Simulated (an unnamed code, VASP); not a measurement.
# Timings for Si9O16: r²SCAN

The system is a slab of composition Si9O16. A relaxation of the atoms at the r²SCAN level (25 atoms, 6×6×1 k mesh) finished in 8.0 min in the unnamed code, on 4 threads of an Intel Xeon Platinum 8259CL (Cascade Lake).

Starting cell: 25 atoms, edges of 4.925, 4.925 and 29.447 Å, angles of 90°, 90° and 120°. Relaxation of the atoms, computed with the unnamed code. Settings: plane waves to 500 eV with PAW; a 6×6×1 k mesh; no spin polarisation. r²SCAN took 8.0 min on 4 threads of an Intel Xeon Platinum 8259CL (Cascade Lake). Result: gap 3.78 eV.

Another structure of this composition: 25 atoms, edges of 5.882, 5.323 and 16.743 Å, angles of 90°. Single point with forces, stress, populations and fields on a grid, computed with VASP 6.6.1. Settings: plane waves to 520 eV with PAW (O, Si); a 2×3×1 k mesh; spin-polarised; PBEsol. Result: no gap, largest force 5.743 eV/Å, net moment 0.78 μB.

The forces show that the atoms are well away from equilibrium.

The r²SCAN run was launched with `dft run input.yaml --threads 4 --pin off --max-ram 10240MiB --backend cpu --events-out ev --progress --plain --runs-dir out`.

Times are wall-clock times, each measured once on a host shared with other jobs, which makes it rough. The times of the unnamed code are those of a development build of December 2026. Gaps lie between the cell's highest filled and lowest empty level on the k mesh. The 2×3×1 mesh is coarse, and a denser one would cost more. The results hold for the settings shown, and need not be converged.
